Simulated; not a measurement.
# What PBE and r²SCAN cost for Ga27Sb26As

The system is a supercell of composition Ga27Sb26As. A run at the r²SCAN level (54 atoms, 2×2×2 k mesh) finished in 2.9 min, on 4 threads of an Arm Neoverse V2. Every run below took under five minutes.

Starting cell: 54 atoms, edges of 12.978 Å, angles of 60°, 28.62 Å³ per atom. Relaxation of the atoms, run with an electronic-structure code. Further output: populations, fields on a grid and field gradients. Settings: plane waves to 420 eV with PAW; a 2×2×2 k mesh; no spin polarisation. PBE took 4.7 min on 4 threads of an Arm Neoverse V2. Result: no gap.

Cell: 54 atoms, edges of 12.978 Å, angles of 60°, 28.62 Å³ per atom. Its atoms' positions may differ from those above. Single point with forces, stress, populations and field gradients, run with an electronic-structure code. Settings: plane waves to 500 eV with PAW; a 2×2×2 k mesh; no spin polarisation. r²SCAN took 2.9 min on 4 threads of an Arm Neoverse V2. Result: gap 0.28 eV, pressure −0.1 GPa, largest force 0.040 eV/Å.

The r²SCAN run was launched with `dft run input.yaml --threads 4 --pin off --max-ram 10240MiB --backend cpu --events-out ev --progress --plain --runs-dir out`.

Times are wall-clock times, each measured once on a shared host, where other jobs can slow it. The program was a development build of December 2026, and later builds may differ in speed. Gaps lie between the cell's highest filled and lowest empty level on the k mesh. Results belong to these settings; their convergence is not shown here.
